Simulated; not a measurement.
InHO2 at 2 levels of theory: results, times and hardware

The system is a crystal of composition InHO2. A relaxation of cell and atoms at the r²SCAN+rVV10 level (4 atoms, 8×8×8 k mesh) took 32 s, on 2 threads of an Intel Xeon at 2.7 GHz. Every run below took under a minute.

Starting cell: 4 atoms, space group R-3m, edges of 4.821 Å, angles of 38.2°, 9.63 Å³ per atom. Relaxation of cell and atoms, computed with an electronic-structure code. Further output: fields on a grid. Settings: plane waves to 500 eV with PAW; an 8×8×8 k mesh; no spin polarisation. r²SCAN+rVV10 took 32 s on 2 threads of an Intel Xeon at 2.7 GHz. Result: relaxed volume 9.61 Å³/atom, no gap.

Starting cell: 4 atoms, space group R-3m, edges of 5.324 Å, angles of 33.1°, 10.04 Å³ per atom. Relaxation of cell and atoms, computed with an electronic-structure code. Settings: plane waves to 420 eV with PAW; an 8×8×8 k mesh; no spin polarisation. PBEsol took 19 s on 2 threads of an Intel Xeon at 2.7 GHz. Result: relaxed volume 9.63 Å³/atom, no gap.

The r²SCAN+rVV10 run was launched with:
    dft run input.yaml --threads 2 --pin off --max-ram 2211MiB --backend cpu --events-out ev --progress --plain --runs-dir out

Each time is the wall time of a single run on a shared host, where other jobs can slow it. The times of the program are those of a development build of December 2026. The results hold for the settings shown, and need not be converged.
